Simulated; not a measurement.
Timings for ZrSi47O96: PBE and r²SCAN

The system is a supercell of composition ZrSi47O96 with a charge of +1 per cell. A run at the r²SCAN level (144 atoms, 1×1×1 k mesh) took 2.0 min, on 8 threads of an Arm Neoverse V1. Every run below took under five minutes.

Cell: 144 atoms, edges of 11.362, 14.372 and 14.189 Å, angles of 90°, 90° and 108.4°, 15.27 Å³ per atom. Single points with forces, computed with an electronic-structure code. Settings: a 1×1×1 k mesh; spin-polarised; total moment held. Hardware for each run: 8 threads of an Arm Neoverse V1.

Method  Basis                         Gap (eV)  Largest force (eV/Å)  Net moment (μB)  Wall time  Notes
PBE     PAW (an earlier set), 420 eV  0.04      0.026                 1.00             26 s       started from an earlier run
r²SCAN  PAW (an earlier set), 500 eV  0.05      0.395                 1.00             2.0 min

No ratio is drawn from the two times, since the runs differ in settings.

The r²SCAN run was launched with:
    dft run input.yaml --threads 8 --pin off --max-ram 19783MiB --backend cpu --events-out ev --progress --plain --runs-dir out

Each time is the wall time of a single run on a shared host, where other jobs can slow it. The program was a development build of December 2026, and later builds may differ in speed. With spin, its times can include a search for a lower state. Gaps lie between the cell's highest filled and lowest empty level on the k mesh. Results belong to these settings; their convergence is not shown here.
